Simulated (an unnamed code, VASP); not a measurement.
# Timings for Ru4: r²SCAN

The system is a supercell of composition Ru4. A relaxation of the atoms and part of the cell at the r²SCAN level (4 atoms, 21×21×9 k mesh) finished in 60 s in the unnamed code, on 4 threads of an Intel Xeon Platinum 8259CL (Cascade Lake).

Starting cell: 4 atoms, edges of 2.703, 2.703 and 8.541 Å, angles of 90°, 90° and 120°, 13.51 Å³ per atom. Relaxation of the atoms and part of the cell, computed with the unnamed code. Further output: fields on a grid. Settings: plane waves to 500 eV with PAW (an earlier set); a 21×21×9 k mesh; no spin polarisation. r²SCAN took 60 s on 4 threads of an Intel Xeon Platinum 8259CL (Cascade Lake). Result: relaxed volume 13.50 Å³/atom, no gap.

Another structure of this composition: 4 atoms, edges of 2.720, 2.720 and 8.588 Å, angles of 90°, 90° and 120°, 13.75 Å³ per atom. Single point with forces and stress, run with VASP 6.6.1. Settings: plane waves to 400 eV with PAW (Ru_pv); a 21×21×9 k mesh; no spin polarisation; PBE. Result: no gap, pressure −0.7 GPa.

The r²SCAN run was launched with `dft run input.yaml --threads 4 --pin off --max-ram 10240MiB --backend cpu --events-out ev --progress --plain --runs-dir out`.

Times are wall-clock times, each measured once on a host shared with other jobs, which makes it rough. The times of the unnamed code are those of a development build of December 2026. Results belong to these settings; their convergence is not shown here.
